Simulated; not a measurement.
# What LDA and B97 cost for InSiNH5O

InSiNH5O has 9 atoms, and is taken here with a charge of +1 and with spin multiplicity 1. A run at the B97/def2-TZVP level (179 basis functions) finished in 26 s, on 4 threads of an Arm Neoverse V1. Every run below took under a minute.

Neighbour distances include: In–O 2.01 Å, In–N 2.07 Å, Si–O 1.62 Å, Si–H 1.49 Å. Single point with forces, run with an electronic-structure code. Settings: def2-SVPD (139 functions); core potential. LDA took 1.4 s on 4 threads of an Arm Neoverse V1. Result: energy −609.64783 hartree.

Another geometry was used too. Neighbour distances include: In–O 2.02 Å, In–N 2.11 Å, Si–O 1.48 Å, Si–H 1.57 to 1.68 Å. The geometry need not be a minimum. Single point with forces, run with an electronic-structure code. Settings: def2-TZVP (179 functions); unrestricted; core potential. B97 took 26 s on 4 threads of an Arm Neoverse V1. Result: energy −612.28577 hartree.

⟨S²⟩ of the unrestricted determinant reaches 0.37, against 0.00 for a pure spin state.

The B97/def2-TZVP run was launched with `dft run in.yaml --threads 4 --pin off --events-out ev --progress --plain --max-ram 10444MiB`.

Times are wall-clock times, each measured once on a shared host, where other jobs can slow it. The program was a development build of December 2026, and later builds may differ in speed. Unless noted, its times include a search for a lower state from other starts. Results belong to these settings; their convergence is not shown here.
